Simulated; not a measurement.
# What HF and r²SCAN cost for GaSi2HF

GaSi2HF (SMILES F[Si](=[SiH+])[Ga]) has 5 atoms, and is taken here with a charge of +1 and with spin multiplicity 1. A run at the r²SCAN-D4/def2-SVP level (87 basis functions) finished in 1.9 s, on 2 threads of an Arm Neoverse V2.

Neighbour distances: Ga–Si 2.80 Å, Si–Si 2.45 Å, Si–F 1.63 Å, Si–H 1.62 Å. Single points, run with an electronic-structure code. Each run used 2 threads of an Arm Neoverse V2.

| Method | Basis | Energy (hartree) | HOMO–LUMO gap (eV) | Wall time | Notes |
| --- | --- | --- | --- | --- | --- |
| r²SCAN-D4 | def2-SVP (87 functions) | −2603.33489 | 0.36 | 1.9 s | no search from other starts |
| HF | STO-3G (42 functions) | −2570.34778 | – | 1.1 s |  |

No cost ratio is given, since the runs differ in settings.

The r²SCAN-D4/def2-SVP run was launched with `dft run input.yaml --threads 2 --pin off --max-ram 4350MiB --events-out events.jsonl --progress --plain --runs-dir runs`.

Each time is the wall time of a single run on a host shared with other jobs, which makes it rough. The times of the program are those of a development build of December 2026. Unless noted, its times include a search for a lower state from other starts. Results belong to these settings; their convergence is not shown here.
